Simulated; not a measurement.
# The cost of calculations on Sn2NH7

Sn2NH7 has 10 atoms, and is taken here as neutral and with spin multiplicity 1. A run at the r²SCAN-D4/def2-SVP level (101 basis functions) finished in 1.7 s, on 2 threads of an Arm Neoverse V2. Every run below took under ten seconds.

Neighbour distances: Sn–Sn 3.31 Å, Sn–N 2.27 Å, Sn–H 1.80 to 2.04 Å, N–H 1.01 Å. No bond of normal length joins Sn2NH5, H and H, which come within 0.82 Å. Single points, run with an electronic-structure code. Each run used 2 threads of an Arm Neoverse V2.
- r²SCAN-D4 (def2-SVP, 101 functions; no search from other starts; core potential): 1.7 s; energy −487.60406 hartree
- HF (STO-3G, 66 functions): 0.74 s; energy −11984.29704 hartree

No ratio is drawn from the two times, since the runs differ in settings.

The r²SCAN-D4/def2-SVP run was launched with `dft run input.yaml --threads 2 --pin off --max-ram 4350MiB --events-out events.jsonl --progress --plain --runs-dir runs`.

Times are wall-clock times, each measured once on a shared host, where other jobs can slow it. The program was a development build of December 2026, and later builds may differ in speed. Unless noted, its times include a search for a lower state from other starts. The results hold for the settings shown, and need not be converged.
